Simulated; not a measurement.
# K3H3: results and run times by method

K3H3 has 6 atoms, and is taken here with a charge of +1 and with spin multiplicity 2. A run at the CCSD(T)/def2-TZVPP level (141 basis functions) finished in 73 s, on 4 threads of an Arm Neoverse V1, building on an earlier run. Every run below took under five minutes.

Neighbour distances: K–K 3.96 to 4.93 Å, K–H 2.48 to 2.75 Å. Single points, computed with an electronic-structure code. Settings: unrestricted; no search from other starts; started from an earlier run. Hardware for each run: 4 threads of an Arm Neoverse V1.

| Method | Basis | Energy (hartree) | Correlation energy (hartree) | Wall time | Notes |
| --- | --- | --- | --- | --- | --- |
| PBE-D4 | def2-TZVP (117 functions) | −1800.66038 | – | 3.0 s | also forces |
| r²SCAN-D4 | def2-TZVP (117 functions) | −1801.21089 | – | 8.0 s |  |
| B3LYP-D4 | def2-TZVP (117 functions) | −1801.37507 | – | 3.5 s |  |
| PBE0-D4 | def2-TZVP (117 functions) | −1800.79687 | – | 3.9 s |  |
| ωB97X-V | def2-TZVP (117 functions) | −1801.05530 | – | 30 s |  |
| CCSD(T) | def2-TZVPP (141 functions) | −1799.54759 | −0.58008 | 73 s | 15 frozen orbitals |

No ratio to PBE-D4/def2-TZVP is drawn for the higher levels, since the runs differ in settings.

The CCSD(T)/def2-TZVPP run was launched with `dft run in.yaml --threads 4 --pin off --events-out ev --progress --plain --max-ram 3916MiB`.

Each time is the wall time of a single run on a shared host, where other jobs can slow it. The times of the program are those of a development build of December 2026. The results hold for the settings shown, and need not be converged.
